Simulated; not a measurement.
# C2H9GaTe at 3 levels of theory: results, times and hardware

C2H9GaTe has 13 atoms, and is taken here as neutral and with spin multiplicity 3, which need not be its ground state. A run at the PBE0-D4/def2-TZVP level (214 basis functions) took 16 s, on 2 threads of an AMD EPYC 7R13 (Zen 3). Every run below took under a minute.

Neighbour distances: Ga–Te 2.79 Å, C–Te 2.17 Å, Ga–H 1.59 to 1.60 Å, C–H 1.11 Å. Single points, run with an electronic-structure code. Settings: def2-TZVP (214 functions); unrestricted; no search from other starts; core potential. Hardware for each run: 2 threads of an AMD EPYC 7R13 (Zen 3).

| Method | Energy (hartree) | Wall time | Notes |
| --- | --- | --- | --- |
| PBE-D4 | −2273.95676 | 6.0 s | started from an earlier run |
| r²SCAN-D4 | −2274.41324 | 14 s | started from an earlier run |
| PBE0-D4 | −2274.02736 | 16 s |  |

No ratio to PBE-D4 is drawn for r²SCAN-D4 or PBE0-D4, because of different settings or a start from an earlier run.

The PBE0-D4 run was launched with `dft run in.yaml --threads 2 --pin off --events-out ev --progress --plain --max-ram 32768MiB --backend cpu`.

Times are wall-clock times, each measured once on a shared host, where other jobs can slow it. The program was a development build of December 2026, and later builds may differ in speed. Results belong to these settings; their convergence is not shown here.
